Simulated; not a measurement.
# Timings for SiPH5O2: PBE, MP2 and more

SiPH5O2 has 9 atoms, and is taken here with a charge of −1 and with spin multiplicity 2. A run at the MP2/def2-SVP level (89 basis functions) took 1.6 s, on 1 thread of an Arm Neoverse V1. Every run below took under a minute.

Neighbour distances: Si–O 1.60 to 1.70 Å, P–H 1.43 Å, Si–H 1.52 to 1.53 Å, O–H 0.97 Å. No bond of normal length joins SiH3O2 and PH2, which come within 2.56 Å. Single points, computed with an electronic-structure code. Settings: def2-SVP (89 functions); unrestricted. Each one ran with 1 thread of an Arm Neoverse V1.

| Method | Energy (hartree) | Correlation energy (hartree) | Wall time | Notes |
| --- | --- | --- | --- | --- |
| PBE | −783.56365 | – | 3.9 s |  |
| HF | −782.02952 | – | 1.6 s |  |
| B3LYP | −784.08155 | – | 4.8 s |  |
| ωB97M-V | −783.93516 | – | 22 s |  |
| MP2 | −782.62898 | −0.59946 | 1.6 s | 12 frozen orbitals |

No ratio to PBE is drawn for B3LYP, ωB97M-V or MP2, because of searches for a lower state.

The MP2 run was launched with `dft run run.yaml --threads 1 --pin off --max-ram 3480MiB --events-out events.jsonl --progress --plain --runs-dir runs`.

Each time is the wall time of a single run on a shared host, where other jobs can slow it. The program was a development build of December 2026, and later builds may differ in speed. Unless noted, its times include a search for a lower state from other starts. Results belong to these settings; their convergence is not shown here.
